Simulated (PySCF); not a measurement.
# What revPBE and B3LYP cost for LuH2OF3

LuH2OF3 has 7 atoms, and is taken here as neutral and with spin multiplicity 1. A run at the B3LYP level (99 basis functions) took 4.6 s in PySCF, on 2 threads of an Arm Neoverse V2, building on an earlier run. Every run below took under ten seconds.

Neighbour distances: Lu–F 1.98 Å, Lu–O 2.33 Å, O–H 0.97 Å. Single points with forces, computed with PySCF 2.14.0. Settings: Lu lcecp-1-SVP with ECP60, F def2-SVP, O def2-SVP, H def2-SVP (99 functions); density fitting; 14 f electrons in the core, outside the multiplicity; started from an earlier run. Hardware for each run: 2 threads of an Arm Neoverse V2.

| Method | Energy (hartree) | HOMO–LUMO gap (eV) | Dipole (D) | Wall time |
| --- | --- | --- | --- | --- |
| revPBE | −415.85585 | 5.80 | 5.71 | 5.2 s |
| B3LYP | −415.97452 | 7.88 | 5.83 | 4.6 s |

No ratio is drawn from the two times, because of a start from an earlier run.

The B3LYP run was launched with `OMP_NUM_THREADS=2 python run.py`.

Each time is the wall time of a single run on a shared host, where other jobs can slow it. The results hold for the settings shown, and need not be converged.
